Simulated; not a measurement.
# Timings for Al2H2Cl4: HF and r²SCAN

Al2H2Cl4 has 8 atoms, and is taken here as neutral and with spin multiplicity 1. A run at the r²SCAN-D4/def2-SVP level (118 basis functions) needed 2.2 s, on 2 threads of an Arm Neoverse V2.

Neighbour distances: Al–Cl 2.04 Å, Al–Al 2.51 Å. No bond of normal length joins Al2Cl4, H and H, which come within 0.83 Å. Single points, run with an electronic-structure code. Hardware for each run: 2 threads of an Arm Neoverse V2.
- r²SCAN-D4 (def2-SVP, 118 functions; no search from other starts): 2.2 s; energy −2326.22155 hartree, HOMO–LUMO gap 4.50 eV
- HF (STO-3G, 56 functions): 0.24 s; energy −2297.84011 hartree

No cost ratio is given, since the runs differ in settings.

The r²SCAN-D4/def2-SVP run was launched with `dft run input.yaml --threads 2 --pin off --max-ram 5220MiB --events-out events.jsonl --progress --plain --runs-dir runs`.

Times are wall-clock times, each measured once on a host shared with other jobs, which makes it rough. The times of the program are those of a development build of December 2026. Unless noted, its times include a search for a lower state from other starts. Results belong to these settings; their convergence is not shown here.
